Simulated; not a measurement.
# The cost of calculations on C4H3BrN2S

C4H3BrN2S (SMILES C=Cc1nsc(Br)n1) has 11 atoms, and is taken here as neutral and with spin multiplicity 1. A run at the r²SCAN-D4/def2-SVP level (149 basis functions) took 2.7 s, on 4 threads of an Arm Neoverse V1. Every run below took under ten seconds.

Neighbour distances include: C–Br 1.85 Å, N–S 1.62 Å, C–S 1.75 Å, C–N 1.29 to 1.36 Å. Single points, computed with an electronic-structure code. Each one ran with 4 threads of an Arm Neoverse V1.

| Method | Basis | Energy (hartree) | Wall time | Notes |
| --- | --- | --- | --- | --- |
| r²SCAN-D4 | def2-SVP (149 functions) | −3235.23821 | 2.7 s | no search from other starts |
| HF | STO-3G (60 functions) | −3196.63261 | 0.34 s |  |

No cost ratio is given, since the runs differ in settings.

The r²SCAN-D4/def2-SVP run was launched with `dft run input.yaml --threads 4 --pin off --max-ram 7830MiB --events-out events.jsonl --progress --plain --runs-dir runs`.

Times are wall-clock times, each measured once on a shared host, where other jobs can slow it. The program was a development build of December 2026, and later builds may differ in speed. Unless noted, its times include a search for a lower state from other starts. Results belong to these settings; their convergence is not shown here.
